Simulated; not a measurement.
# Timings for CO2S: r²SCAN, CCSD(T) and more

CO2S (SMILES O=[C]S[O-]) has 4 atoms, and is taken here with a charge of −1 and with spin multiplicity 2. A run at the CCSD(T)/def2-SVPD level (93 basis functions) finished in 17 s, on 2 threads of an Intel Xeon at 2.5 GHz (Skylake/Cascade Lake). Every run below took under a minute.

Neighbour distances: S–O 1.56 Å, C–S 1.70 Å, C–O 1.20 Å. Single points, computed with an electronic-structure code. Settings: unrestricted. Each run used 2 threads of an Intel Xeon at 2.5 GHz (Skylake/Cascade Lake).
- PBE0 (def2-TZVPD, 163 functions; also forces): 9.6 s; energy −586.48983 hartree
- MP2 (def2-TZVPPD, 168 functions; 8 frozen orbitals): 8.1 s; energy −585.96917 hartree, correlation energy −0.79561 hartree
- CCSD(T) (def2-SVPD, 93 functions; 8 frozen orbitals): 17 s; energy −585.50205 hartree, correlation energy −0.69423 hartree

No ratio to PBE0/def2-TZVPD is drawn for MP2/def2-TZVPPD or CCSD(T)/def2-SVPD, since the runs differ in settings.

Another geometry was used too. Neighbour distances: S–O 1.54 Å, C–S 1.66 Å, C–O 1.22 Å. Single point, computed with an electronic-structure code. Settings: def2-SVPD (93 functions); unrestricted; no search from other starts. r²SCAN-D4 took 3.6 s on 2 threads of an Intel Xeon at 2.5 GHz (Skylake/Cascade Lake). Result: energy −586.35969 hartree.

The CCSD(T)/def2-SVPD run was launched with `dft run input.yaml --threads 2 --pin off --max-ram 4350MiB --events-out events.jsonl --progress --plain --runs-dir runs`.

Each time is the wall time of a single run on a shared host, where other jobs can slow it. The times of the program are those of a development build of December 2026. Unless noted, its times include a search for a lower state from other starts. Results belong to these settings; their convergence is not shown here.
